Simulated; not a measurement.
CHAlLiSi: results and run times by method

CHAlLiSi has 5 atoms, and is taken here as neutral and with spin multiplicity 2. A run at the B3LYP-D4/def2-TZVPP level (148 basis functions) needed 23 s, on 2 threads of an Arm Neoverse V1. Every run below took under five minutes.

Neighbour distances include: Al–Si 2.40 Å, Al–C 1.83 Å, Li–Si 2.76 Å, Li–Al 2.63 Å. Single points, run with an electronic-structure code. Settings: def2-TZVPP (148 functions); unrestricted. Hardware for each run: 2 threads of an Arm Neoverse V1.

Method     Energy (hartree)  Wall time
PBE-D4     −577.69023        13 s
r²SCAN-D4  −577.95850        37 s
B3LYP-D4   −578.08891        23 s
PBE0-D4    −577.73558        21 s
ωB97M-V    −577.96507        81 s

No ratio to PBE-D4 is drawn for the higher levels, because of searches for a lower state. ⟨S²⟩ of the unrestricted determinant reaches 1.52, against 0.75 for a pure spin state.

The B3LYP-D4 run was launched with:
    dft run in.yaml --threads 2 --pin off --events-out ev --progress --plain --max-ram 4352MiB

Each time is the wall time of a single run on a shared host, where other jobs can slow it. The program was a development build of December 2026, and later builds may differ in speed. Unless noted, its times include a search for a lower state from other starts. The results hold for the settings shown, and need not be converged.
